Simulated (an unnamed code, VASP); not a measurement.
# Ga12Si8C8N12 at 3 levels of theory: results, times and hardware

The system is an interface cell of composition Ga12Si8C8N12. A run at the HSE06 level (40 atoms, 3×4×1 k mesh) took 33 s in the unnamed code, on one NVIDIA H100 GPU and 4 threads of an AMD EPYC 7R13 (Zen 3).

Cell: 40 atoms, edges of 5.048, 3.076 and 27.496 Å, angles of 90°. Single points with forces, populations and analysis of states, computed with the unnamed code. Settings: a 3×4×1 k mesh; no spin polarisation. Each run used one NVIDIA H100 GPU and 4 threads of an AMD EPYC 7R13 (Zen 3).

| Method | Basis | Gap (eV) | Largest force (eV/Å) | Wall time |
| --- | --- | --- | --- | --- |
| r²SCAN | PAW, 500 eV | 2.20 | 0.099 | 6.9 s |
| HSE06 | PAW, 420 eV | 2.92 | 0.126 | 33 s |

No ratio is drawn from the two times, since the runs differ in settings.

The cell is the same as above. Single points with forces and stress, run with VASP 6.6.1. Settings: no spin polarisation. Each run used 1 MPI rank on an Intel Xeon (Emerald Rapids).

| Method | Basis | k mesh | Gap (eV) | Largest force (eV/Å) | Notes |
| --- | --- | --- | --- | --- | --- |
| PBEsol | PAW (C, Ga_d, N, Si), 520 eV | 4×6×1 | 1.81 | 0.034 | also fields on a grid |
| r²SCAN | PAW (C, Ga_d, N, Si), 580 eV | 3×4×1 | 2.20 | 0.173 |  |

The HSE06 run was launched with `dft run in.yaml --threads 4 --pin off --max-ram 61750MiB --runs-dir r --events-out ev --progress --plain --backend cuda --devices 0, --max-vram 37GiB`.

Each time is the wall time of a single run on a host shared with other jobs, which makes it rough. Other jobs may have used the GPU too. The times of the unnamed code are those of a development build of December 2026. Gaps lie between the cell's highest filled and lowest empty level on the k mesh. The results hold for the settings shown, and need not be converged.
